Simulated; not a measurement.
# How long does r²SCAN take for C4H4S2?

C4H4S2 (SMILES C#CC(=S)SC) has 10 atoms, and is taken here as neutral and with spin multiplicity 1. A run at the r²SCAN-D4/def2-SVP level (112 basis functions) took 2.4 s, on 2 threads of an Arm Neoverse V1. Every run below took under ten seconds.

Neighbour distances: C–S 1.64 to 1.82 Å, C–C 1.20 to 1.40 Å, C–H 1.05 to 1.09 Å. Single points, run with an electronic-structure code. Hardware for each run: 2 threads of an Arm Neoverse V1.

| Method | Basis | Energy (hartree) | Wall time | Notes |
| --- | --- | --- | --- | --- |
| r²SCAN-D4 | def2-SVP (112 functions) | −950.61771 | 2.4 s | no search from other starts |
| HF | STO-3G (42 functions) | −938.17177 | 0.35 s |  |

No cost ratio is given, since the runs differ in settings.

The r²SCAN-D4/def2-SVP run was launched with `dft run input.yaml --threads 2 --pin off --max-ram 4350MiB --events-out events.jsonl --progress --plain --runs-dir runs`.

Each time is the wall time of a single run on a host shared with other jobs, which makes it rough. The program was a development build of December 2026, and later builds may differ in speed. Unless noted, its times include a search for a lower state from other starts. Results belong to these settings; their convergence is not shown here.
